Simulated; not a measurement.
How long does CCSD(T) take for SnH4O2F4?

SnH4O2F4 has 11 atoms, and is taken here as neutral and with spin multiplicity 1. A run at the CCSD(T)/def2-SVP level (130 basis functions) needed 43 s, on 4 threads of an Arm Neoverse V1, building on an earlier run. Every run below took under a minute.

Neighbour distances: Sn–F 1.95 Å, Sn–O 2.24 Å, O–H 0.98 Å. Single points, computed with an electronic-structure code. Settings: no search from other starts; core potential; started from an earlier run. Each run used 4 threads of an Arm Neoverse V1.

Method        Basis                      Energy (hartree)  Correlation energy (hartree)  HOMO–LUMO gap (eV)  Dipole (D)  Wall time  Notes
PBE-D4        def2-TZVP (260 functions)  −766.40737        –                             5.26                0.19        3.5 s      also forces
r²SCAN-D4     def2-TZVP (260 functions)  −766.79331        –                             6.06                –           5.5 s
CAM-B3LYP-D4  def2-TZVP (260 functions)  −766.79717        –                             10.87               –           5.5 s
PBE0-D4       def2-TZVP (260 functions)  −766.40304        –                             8.34                –           6.0 s
ωB97X-V       def2-TZVP (260 functions)  −766.73248        –                             13.10               –           12 s
MP2           def2-TZVP (260 functions)  −765.39028        −1.84034                      –                   –           6.0 s      10 frozen orbitals
CCSD(T)       def2-SVP (130 functions)   −764.15074        −1.31838                      –                   –           43 s       10 frozen orbitals

No ratio to PBE-D4/def2-TZVP is drawn for the higher levels, since the runs differ in settings.

The CCSD(T)/def2-SVP run was launched with:
    dft run in.yaml --threads 4 --pin off --events-out ev --progress --plain --max-ram 4787MiB

Times are wall-clock times, each measured once on a shared host, where other jobs can slow it. The times of the program are those of a development build of December 2026. The results hold for the settings shown, and need not be converged.
